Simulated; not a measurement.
CH3Cl2In: results and run times by method

CH3Cl2In has 7 atoms, and is taken here as neutral and with spin multiplicity 1. A run at the CCSD(T)/def2-SVP level (91 basis functions) finished in 27 s, on 1 thread of an Arm Neoverse V2. Every run below took under a minute.

Neighbour distances include: In–Cl 3.04 Å, In–C 2.19 Å, C–Cl 1.77 to 1.81 Å, In–H 1.71 to 1.72 Å. Single points, computed with an electronic-structure code. Settings: def2-SVP (91 functions); core potential. Each run used 1 thread of an Arm Neoverse V2.

Method    Energy (hartree)  Correlation energy (hartree)  HOMO–LUMO gap (eV)  Wall time  Notes
BLYP      −1149.98904       –                             3.30                7.8 s
revPBE    −1149.94181       –                             3.50                7.5 s
r²SCAN    −1150.06215       –                             3.96                18 s
HF        −1147.44508       –                             10.83               3.3 s
B3LYP     −1150.16712       –                             4.85                9.9 s
HSE06     −1149.70384       –                             4.61                11 s
PBE0      −1149.72318       –                             5.37                10 s
PBE-QIDH  −1149.22052       –                             –                   14 s       15 frozen orbitals
MP2       −1147.94498       −0.49989                      –                   4.2 s      15 frozen orbitals
RPA@PBE   −1148.23973       −0.84032                      –                   15 s       15 frozen orbitals
CCSD(T)   −1148.00713       −0.56204                      –                   27 s       15 frozen orbitals

At the same numerical settings on the same kind of machine, PBE-QIDH took about 1.8 times as long as BLYP, MP2 about 0.54 times and RPA@PBE about 1.9 times. A ratio under one can come from fewer iterations or a quieter host. No ratio to BLYP is drawn for CCSD(T), since the runs differ in settings. MP2 gives 89 % of the correlation energy of CCSD(T).

The CCSD(T) run was launched with:
    dft run run.yaml --threads 1 --pin off --max-ram 2610MiB --events-out events.jsonl --progress --plain --runs-dir runs

Times are wall-clock times, each measured once on a host shared with other jobs, which makes it rough. The program was a development build of December 2026, and later builds may differ in speed. Unless noted, its times include a search for a lower state from other starts. Results belong to these settings; their convergence is not shown here.
